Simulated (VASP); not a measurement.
# NiPbO3 at 2 levels of theory: results, times and hardware

The system is a crystal of composition NiPbO3. A run at the r²SCAN level (5 atoms, 5×5×5 k mesh) took 58 s in VASP, with 1 MPI rank on an Intel Xeon Platinum 8559C (Emerald Rapids). Every run below took under five minutes.

Cell: 5 atoms, space group P4mm, edges of 3.818, 3.818 and 4.064 Å, angles of 90°, 11.85 Å³ per atom. Single points with forces, stress and fields on a grid, run with VASP 6.6.1. Settings: plane waves to 520 eV with PAW (Ni, O, Pb_d); a 5×5×5 k mesh. Hardware for each run: 1 MPI rank on an Intel Xeon Platinum 8559C (Emerald Rapids).

| Method | Gap (eV) | Pressure (GPa) | Largest force (eV/Å) | Net moment (μB) | Wall time | Notes |
| --- | --- | --- | --- | --- | --- | --- |
| RPBE | none | 6.6 | 2.220 | 0.62 | 95 s | spin-polarised; also populations |
| r²SCAN | none | −3.9 | 2.107 | – | 58 s | no spin polarisation |

No ratio is drawn from the two times, since the runs differ in settings. The forces show that the atoms are well away from equilibrium. The time of r²SCAN includes a first step with PBE, which took 14 s.

Each step of the r²SCAN run was launched with `mpirun -np 1 vasp_std > vasp.out`.

Times are wall-clock times, each measured once on a host shared with other jobs, which makes it rough. Results belong to these settings; their convergence is not shown here.
